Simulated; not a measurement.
# The cost of calculations on GaSi2H5F

GaSi2H5F (SMILES F[SiH2][Ga+][SiH3]) has 9 atoms, and is taken here with a charge of +1 and with spin multiplicity 1. A run at the CCSD(T)/def2-SVP level (107 basis functions) finished in 8.7 s, on 2 threads of an Arm Neoverse V2. Every run below took under ten seconds.

Neighbour distances: Ga–Si 2.46 to 2.49 Å, Si–F 1.62 Å, Si–H 1.48 to 1.49 Å. Single points, computed with an electronic-structure code. Hardware for each run: 2 threads of an Arm Neoverse V2.

| Method | Basis | Energy (hartree) | Correlation energy (hartree) | HOMO–LUMO gap (eV) | Wall time | Notes |
| --- | --- | --- | --- | --- | --- | --- |
| PBE0 | def2-TZVPD (225 functions) | −2605.93818 | – | 4.82 | 9.6 s | also forces |
| MP2 | def2-TZVPP (233 functions) | −2604.03154 | −0.68544 | – | 6.0 s | 20 frozen orbitals |
| CCSD(T) | def2-SVP (107 functions) | −2603.37433 | −0.61959 | – | 8.7 s | 20 frozen orbitals |

No ratio to PBE0/def2-TZVPD is drawn for MP2/def2-TZVPP or CCSD(T)/def2-SVP, since the runs differ in settings.

The CCSD(T)/def2-SVP run was launched with `dft run input.yaml --threads 2 --pin off --max-ram 4350MiB --events-out events.jsonl --progress --plain --runs-dir runs`.

Each time is the wall time of a single run on a host shared with other jobs, which makes it rough. The times of the program are those of a development build of December 2026. Unless noted, its times include a search for a lower state from other starts. The results hold for the settings shown, and need not be converged.
